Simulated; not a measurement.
# The cost of calculations on ZnSiNH4

ZnSiNH4 (SMILES [SiH2]=[NH+][ZnH]) has 7 atoms, and is taken here with a charge of +1 and with spin multiplicity 1. A run at the r²SCAN-D4/def2-SVP level (83 basis functions) took 2.3 s, on 1 thread of an Intel Xeon Platinum 8259CL (Cascade Lake).

Neighbour distances include: Zn–N 1.97 Å, Si–N 1.66 Å, Zn–H 1.46 Å, Si–H 1.45 Å. Single points, computed with an electronic-structure code. Each run used 1 thread of an Intel Xeon Platinum 8259CL (Cascade Lake).
- r²SCAN-D4 (def2-SVP, 83 functions; no search from other starts): 2.3 s; energy −2125.31662 hartree, HOMO–LUMO gap 4.47 eV
- HF (STO-3G, 36 functions): 0.68 s; energy −2098.72082 hartree

No cost ratio is given, since the runs differ in settings.

The r²SCAN-D4/def2-SVP run was launched with `dft run input.yaml --threads 1 --pin off --max-ram 2610MiB --events-out events.jsonl --progress --plain --runs-dir runs`.

Each time is the wall time of a single run on a host shared with other jobs, which makes it rough. The times of the program are those of a development build of December 2026. Unless noted, its times include a search for a lower state from other starts. Results belong to these settings; their convergence is not shown here.
